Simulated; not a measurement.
# C2H6FGeN: results and run times by method

C2H6FGeN (SMILES [CH3][GeH2][C](=N)F) has 11 atoms, and is taken here as neutral and with spin multiplicity 1. A run at the CCSD(T)/def2-TZVPP level (256 basis functions) needed 4.2 min, on 4 threads of an Arm Neoverse V2. Every run below took under five minutes.

Neighbour distances include: Ge–C 1.95 to 1.98 Å, C–F 1.35 Å, C–N 1.25 Å, Ge–H 1.54 Å. Single points, computed with an electronic-structure code. Hardware for each run: 4 threads of an Arm Neoverse V2.

| Method | Basis | Energy (hartree) | Correlation energy (hartree) | HOMO–LUMO gap (eV) | Dipole (D) | Wall time | Notes |
| --- | --- | --- | --- | --- | --- | --- | --- |
| LDA | def2-TZVPP (256 functions) | −2306.51729 | – | 4.93 | – | 1.2 s |  |
| BLYP-D4 | def2-TZVPP (256 functions) | −2311.51320 | – | 5.04 | – | 1.9 s |  |
| B97M-V | def2-TZVPP (256 functions) | −2311.07417 | – | 5.68 | – | 8.5 s |  |
| r²SCAN-D4 | def2-TZVPP (256 functions) | −2311.37855 | – | 5.51 | 3.20 | 4.7 s | also forces |
| HSE06-D4 | def2-TZVPP (256 functions) | −2310.98083 | – | 6.70 | – | 3.2 s |  |
| PBE0-D4 | def2-TZVPP (256 functions) | −2310.99233 | – | 7.49 | – | 3.0 s |  |
| r²SCAN0-D4 | def2-TZVPP (256 functions) | −2311.32765 | – | 7.80 | – | 4.7 s |  |
| PBE-QIDH | def2-TZVPP (256 functions) | −2310.62604 | – | – | – | 6.0 s | 13 frozen orbitals |
| MP2 | def2-QZVPP (497 functions) | −2309.98516 | −1.36772 | – | – | 26 s | 13 frozen orbitals |
| RPA@PBE | def2-TZVPP (256 functions) | −2310.14475 | −1.65479 | – | – | 6.0 s | 13 frozen orbitals |
| CCSD(T) | def2-TZVPP (256 functions) | −2309.68048 | −1.11541 | – | – | 4.2 min | 13 frozen orbitals |

At the same numerical settings on the same kind of machine, PBE-QIDH/def2-TZVPP took about 5.0 times as long as LDA/def2-TZVPP, RPA@PBE/def2-TZVPP about 5.0 times and CCSD(T)/def2-TZVPP about 210 times. No ratio to LDA/def2-TZVPP is drawn for r²SCAN-D4/def2-TZVPP or MP2/def2-QZVPP, since the runs differ in settings.

The CCSD(T)/def2-TZVPP run was launched with `dft run in.yaml --threads 4 --pin off --events-out ev --progress --plain --max-ram 10444MiB`.

Times are wall-clock times, each measured once on a host shared with other jobs, which makes it rough. The times of the program are those of a development build of December 2026. Unless noted, its times include a search for a lower state from other starts. The results hold for the settings shown, and need not be converged.
